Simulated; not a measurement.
# What PBE and MP2 cost for Si4S6Cl4

Si4S6Cl4 has 14 atoms, and is taken here as neutral and with spin multiplicity 1. A run at the MP2/def2-SVP level (252 basis functions) took 19 s, on 4 threads of an Arm Neoverse V1, building on an earlier run.

Neighbour distances: Si–Cl 2.06 Å, Si–S 2.16 Å. Single points, computed with an electronic-structure code. Settings: no search from other starts. Each one ran with 4 threads of an Arm Neoverse V1.
- PBE-D4 (def2-SVP, 252 functions; started from an earlier run): 10 s; energy −5384.54191 hartree, HOMO–LUMO gap 3.39 eV
- r²SCAN-D4 (def2-SVP, 252 functions; started from an earlier run): 22 s; energy −5386.51762 hartree, HOMO–LUMO gap 3.87 eV
- HF (6-31G, 182 functions): 7.0 s; energy −5378.64821 hartree, HOMO–LUMO gap 11.08 eV
- B3LYP-D4 (6-31G, 182 functions): 12 s; energy −5388.07094 hartree, HOMO–LUMO gap 5.04 eV
- PBE0-D4 (def2-SVP, 252 functions; started from an earlier run; also forces): 21 s; energy −5384.99359 hartree, HOMO–LUMO gap 5.29 eV
- MP2 (def2-SVP, 252 functions; 70 frozen orbitals; started from an earlier run): 19 s; energy −5379.43491 hartree, correlation energy −1.64317 hartree

At the same numerical settings on the same kind of machine, B3LYP-D4/6-31G took about 1.6 times as long as HF/6-31G. No ratio to HF/6-31G is drawn for PBE0-D4/def2-SVP or MP2/def2-SVP, since the runs differ in settings.

The MP2/def2-SVP run was launched with `dft run in.yaml --threads 4 --pin off --events-out ev --progress --plain --max-ram 6963MiB`.

Each time is the wall time of a single run on a shared host, where other jobs can slow it. The program was a development build of December 2026, and later builds may differ in speed. Results belong to these settings; their convergence is not shown here.
